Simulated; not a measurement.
# CH3GeLi2: results and run times by method

CH3GeLi2 has 7 atoms, and is taken here with a charge of −1 and with spin multiplicity 1. A run at the r²SCAN-D4/def2-SVPD level (106 basis functions) took 0.84 s, on 2 threads of an Intel Xeon 6975P-C (Granite Rapids).

Neighbour distances include: Ge–C 1.83 Å, Li–Ge 2.68 to 2.75 Å, Li–C 1.91 to 2.11 Å, Li–Li 2.80 Å. No bond of normal length joins CH2GeLi2 and H, which come within 2.08 Å. Single points, run with an electronic-structure code. Hardware for each run: 2 threads of an Intel Xeon 6975P-C (Granite Rapids).
- r²SCAN-D4 (def2-SVPD, 106 functions; no search from other starts): 0.84 s; energy −2131.54571 hartree
- HF (STO-3G, 36 functions): 0.18 s; energy −2105.35451 hartree

No ratio is drawn from the two times, since the runs differ in settings.

The r²SCAN-D4/def2-SVPD run was launched with `dft run input.yaml --threads 2 --pin off --max-ram 4350MiB --events-out events.jsonl --progress --plain --runs-dir runs`.

Times are wall-clock times, each measured once on a host shared with other jobs, which makes it rough. The program was a development build of December 2026, and later builds may differ in speed. Unless noted, its times include a search for a lower state from other starts. The results hold for the settings shown, and need not be converged.
